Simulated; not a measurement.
# Timings for C5H3BrN2: r²SCAN, CCSD(T) and more

C5H3BrN2 (SMILES C#Cc1nc[nH]c1Br) has 11 atoms, and is taken here as neutral and with spin multiplicity 1. A run at the CCSD(T)/def2-SVP level (145 basis functions) took 90 s, on 2 threads of an Arm Neoverse V1. Every run below took under five minutes.

Neighbour distances include: C–Br 1.85 Å, C–N 1.30 to 1.37 Å, C–C 1.21 to 1.42 Å, N–H 1.01 Å. Single points, run with an electronic-structure code. Each one ran with 2 threads of an Arm Neoverse V1.

| Method | Basis | Energy (hartree) | Correlation energy (hartree) | Wall time | Notes |
| --- | --- | --- | --- | --- | --- |
| MP2 | def2-TZVPP (307 functions) | −2873.86926 | −1.44199 | 25 s | 16 frozen orbitals |
| CCSD(T) | def2-SVP (145 functions) | −2873.03410 | −1.26039 | 90 s | 16 frozen orbitals |

No cost ratio is given, since the runs differ in settings.

Another geometry was used too. Neighbour distances include: C–Br 1.87 Å, C–N 1.30 to 1.37 Å, C–C 1.20 to 1.41 Å, N–H 1.01 Å. Single point, computed with an electronic-structure code. Settings: def2-SVP (145 functions); no search from other starts. r²SCAN-D4 took 3.6 s on 2 threads of an Arm Neoverse V1. Result: energy −2875.20654 hartree, HOMO–LUMO gap 4.63 eV.

The CCSD(T)/def2-SVP run was launched with `dft run input.yaml --threads 2 --pin off --max-ram 5220MiB --events-out events.jsonl --progress --plain --runs-dir runs`.

Times are wall-clock times, each measured once on a shared host, where other jobs can slow it. The program was a development build of December 2026, and later builds may differ in speed. Unless noted, its times include a search for a lower state from other starts. Results belong to these settings; their convergence is not shown here.
